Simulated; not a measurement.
# BaTe at 5 levels of theory: results, times and hardware

The system is a slab of composition BaTe. A run at the HSE06 level (2 atoms, 6×6×1 k mesh) took 82 s, on one NVIDIA H100 GPU and 2 threads of an AMD EPYC 7R13 (Zen 3). Every run below took under five minutes.

Cell: 2 atoms, edges of 5.703, 5.703 and 24.600 Å, angles of 90°, 90° and 120°. Single points with forces, stress and bands on a path, computed with an electronic-structure code. Settings: a 6×6×1 k mesh; no spin polarisation.

| Method | Basis | Gap (eV) | Wall time | Hardware | Notes |
| --- | --- | --- | --- | --- | --- |
| PBE | PAW, 420 eV | 2.52 | 9.2 s | 2 threads, Arm Neoverse V1 |  |
| r²SCAN | PAW, 500 eV | 3.10 | 16 s | 2 threads, AMD EPYC 7R13 (Zen 3) | also fields on a grid |
| HSE06 | PAW, 420 eV | 3.24 | 82 s | 1 × NVIDIA H100 + 2 threads, AMD EPYC 7R13 (Zen 3) |  |
| PBE0 | PAW, 420 eV | 3.93 | 97 s | 1 × NVIDIA H100 + 2 threads, AMD EPYC 7R13 (Zen 3) |  |

No ratio to PBE is drawn for r²SCAN, HSE06 or PBE0, since the runs differ in hardware or settings. From PBE to HSE06 the gap goes from 2.52 to 3.24 eV.

The starting cell is the same as above. Relaxations of the atoms and part of the cell, run with an electronic-structure code. Settings: plane waves to 420 eV with PAW; a 6×6×1 k mesh; no spin polarisation. Hardware for each run: one NVIDIA H100 GPU and 2 threads of an AMD EPYC 7R13 (Zen 3).

| Method | Gap (eV) | Wall time |
| --- | --- | --- |
| LDA | 2.46 | 37 s |
| HSE06 | 3.24 | 3.0 min |

No cost ratio is given, because of possibly different numbers of steps. The gap is 0.78 eV wider with HSE06 than with LDA.

The r²SCAN run was launched with `dft run input.yaml --threads 2 --pin off --max-ram 29491MiB --backend cpu --events-out ev --progress --plain --runs-dir out`.

Times are wall-clock times, each measured once on a host shared with other jobs, which makes it rough. Other jobs may have used the GPU too. The program was a development build of December 2026, and later builds may differ in speed. Gaps lie between the cell's highest filled and lowest empty level on the k mesh. Results belong to these settings; their convergence is not shown here.
